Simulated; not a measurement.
# Mg2Si8 at 3 levels of theory: results, times and hardware

Mg2Si8 has 10 atoms, and is taken here as neutral and with spin multiplicity 3, which need not be its ground state. A run at the PBE0-D4/def2-TZVP level (360 basis functions) took 4.1 min, on 4 threads of an Arm Neoverse N1.

Neighbour distances: Si–Si 2.31 to 2.72 Å, Mg–Si 2.66 to 3.10 Å. Single points, run with an electronic-structure code. Settings: def2-TZVP (360 functions); unrestricted; no search from other starts. Hardware for each run: 4 threads of an Arm Neoverse N1.
- PBE-D4 (started from an earlier run): 45 s; energy −2714.82487 hartree
- r²SCAN-D4 (started from an earlier run): 2.0 min; energy −2715.92071 hartree
- PBE0-D4: 4.1 min; energy −2715.02828 hartree

No ratio to PBE-D4 is drawn for r²SCAN-D4 or PBE0-D4, because of different settings or a start from an earlier run.

The PBE0-D4 run was launched with `dft run in.yaml --threads 4 --pin off --events-out ev --progress --plain --max-ram 8704MiB`.

Each time is the wall time of a single run on a shared host, where other jobs can slow it. The program was a development build of December 2026, and later builds may differ in speed. The results hold for the settings shown, and need not be converged.
